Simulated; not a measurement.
# What r²SCAN and PBE0 cost for C6H3FZr

C6H3FZr (SMILES C#[C][Zr]([F])([C]#C)[C]#C) has 11 atoms, and is taken here as neutral and with spin multiplicity 3, which need not be its ground state. A run at the PBE0/def2-SVPD level (201 basis functions) needed 93 s, on 2 threads of an Arm Neoverse V2.

Neighbour distances: Zr–F 1.92 Å, Zr–C 2.25 to 2.26 Å, C–C 1.21 Å, C–H 1.06 Å. Single points, computed with an electronic-structure code. Settings: unrestricted. Each run used 2 threads of an Arm Neoverse V2.
- r²SCAN-D4 (def2-SVP, 144 functions; no search from other starts; core potential): 14 s; energy −376.68454 hartree
- HF (STO-3G, 65 functions): 22 s; energy −3827.18688 hartree

No ratio is drawn from the two times, since the runs differ in settings. ⟨S²⟩ of the unrestricted determinant reaches 2.51, against 2.00 for a pure spin state.

Another geometry was used too. Neighbour distances: Zr–F 1.89 Å, Zr–C 2.17 Å, C–C 1.23 Å, C–H 1.08 Å. Single point, computed with an electronic-structure code. Settings: def2-SVPD (201 functions); unrestricted; core potential. PBE0 took 93 s on 2 threads of an Arm Neoverse V2. Result: energy −376.45637 hartree.

The PBE0/def2-SVPD run was launched with `dft run input.yaml --threads 2 --pin off --max-ram 6090MiB --events-out events.jsonl --progress --plain --runs-dir runs`.

Times are wall-clock times, each measured once on a host shared with other jobs, which makes it rough. The times of the program are those of a development build of December 2026. Unless noted, its times include a search for a lower state from other starts. The results hold for the settings shown, and need not be converged.
